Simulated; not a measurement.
# C5H3NO2: results and run times by method

C5H3NO2 (SMILES N#Cc1cocc1O) has 11 atoms, and is taken here as neutral and with spin multiplicity 1. A run at the CCSD(T)/def2-SVP level (127 basis functions) took 47 s, on 2 threads of an Arm Neoverse V1. Every run below took under a minute.

Neighbour distances include: C–O 1.34 to 1.37 Å, C–N 1.17 Å, C–C 1.37 to 1.44 Å, O–H 0.97 Å. Single points, run with an electronic-structure code. Each one ran with 2 threads of an Arm Neoverse V1.
- MP2 (def2-TZVPP, 290 functions; 8 frozen orbitals): 16 s; energy −396.78367 hartree, correlation energy −1.42284 hartree
- CCSD(T) (def2-SVP, 127 functions; 8 frozen orbitals): 47 s; energy −396.12840 hartree, correlation energy −1.22754 hartree

No ratio is drawn from the two times, since the runs differ in settings.

Another geometry was used too. Neighbour distances include: C–O 1.33 to 1.35 Å, C–N 1.15 Å, C–C 1.37 to 1.43 Å, O–H 0.96 Å. Single point, computed with an electronic-structure code. Settings: def2-SVP (127 functions); no search from other starts. r²SCAN-D4 took 3.9 s on 2 threads of an Arm Neoverse V1. Result: energy −396.97172 hartree, HOMO–LUMO gap 4.42 eV.

The CCSD(T)/def2-SVP run was launched with `dft run input.yaml --threads 2 --pin off --max-ram 5220MiB --events-out events.jsonl --progress --plain --runs-dir runs`.

Each time is the wall time of a single run on a shared host, where other jobs can slow it. The program was a development build of December 2026, and later builds may differ in speed. Unless noted, its times include a search for a lower state from other starts. The results hold for the settings shown, and need not be converged.
